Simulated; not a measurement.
# Timings for C5H5BN2: r²SCAN and PBE0

C5H5BN2 (SMILES N#CC1=CC=CB1N) has 13 atoms, and is taken here as neutral and with spin multiplicity 3, which need not be its ground state. A run at the PBE0/def2-SVPD level (200 basis functions) finished in 12 s, on 2 threads of an Arm Neoverse V2.

Neighbour distances include: C–N 1.16 Å, C–C 1.35 to 1.49 Å, B–N 1.38 Å, B–C 1.58 to 1.60 Å. Single point, run with an electronic-structure code. Settings: def2-SVPD (200 functions); unrestricted. PBE0 took 12 s on 2 threads of an Arm Neoverse V2. Result: energy −327.21410 hartree.

Another geometry was used too. Neighbour distances include: C–N 1.15 Å, C–C 1.34 to 1.46 Å, B–N 1.37 Å, B–C 1.58 to 1.60 Å. Single point, computed with an electronic-structure code. Settings: def2-SVP (137 functions); unrestricted; no search from other starts. r²SCAN-D4 took 5.7 s on 2 threads of an Arm Neoverse V2. Result: energy −327.39930 hartree.

The PBE0/def2-SVPD run was launched with `dft run input.yaml --threads 2 --pin off --max-ram 5220MiB --events-out events.jsonl --progress --plain --runs-dir runs`.

Each time is the wall time of a single run on a shared host, where other jobs can slow it. The times of the program are those of a development build of December 2026. Unless noted, its times include a search for a lower state from other starts. The results hold for the settings shown, and need not be converged.
